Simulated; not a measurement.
# Ga16SbN15 at 3 levels of theory: results, times and hardware

The system is a supercell of composition Ga16SbN15. A run at the HSE06 level (32 atoms, 1×1×1 shifted k mesh) needed 7.8 s, on one NVIDIA H100 GPU and 2 threads of an AMD EPYC 7R13 (Zen 3), building on an earlier run.

Cell: 32 atoms, edges of 6.437, 6.437 and 10.486 Å, angles of 90°, 90° and 120°, 11.76 Å³ per atom. Single points with forces, run with an electronic-structure code. Settings: a 1×1×1 shifted k mesh; no spin polarisation. Hardware for each run: one NVIDIA H100 GPU and 2 threads of an AMD EPYC 7R13 (Zen 3).

| Method | Basis | Gap (eV) | Largest force (eV/Å) | Wall time | Notes |
| --- | --- | --- | --- | --- | --- |
| PBE | PAW, 550 eV | 2.59 | 0.025 | 9.1 s |  |
| r²SCAN | PAW, 500 eV | 2.97 | 0.205 | 8.5 s |  |
| HSE06 | PAW, 420 eV | 3.81 | 0.170 | 7.8 s | started from an earlier run; also populations and analysis of states |

No ratio to PBE is drawn for r²SCAN or HSE06, since the runs differ in settings. At one k point in this cell, the results of HSE06 may be off.

Times are wall-clock times, each measured once on a shared host, where other jobs can slow it. Other jobs may have used the GPU too. The program was a development build of December 2026, and later builds may differ in speed. Gaps lie between the cell's highest filled and lowest empty level on the k mesh. The 1×1×1 mesh is coarse, and a denser one would cost more. Results belong to these settings; their convergence is not shown here.
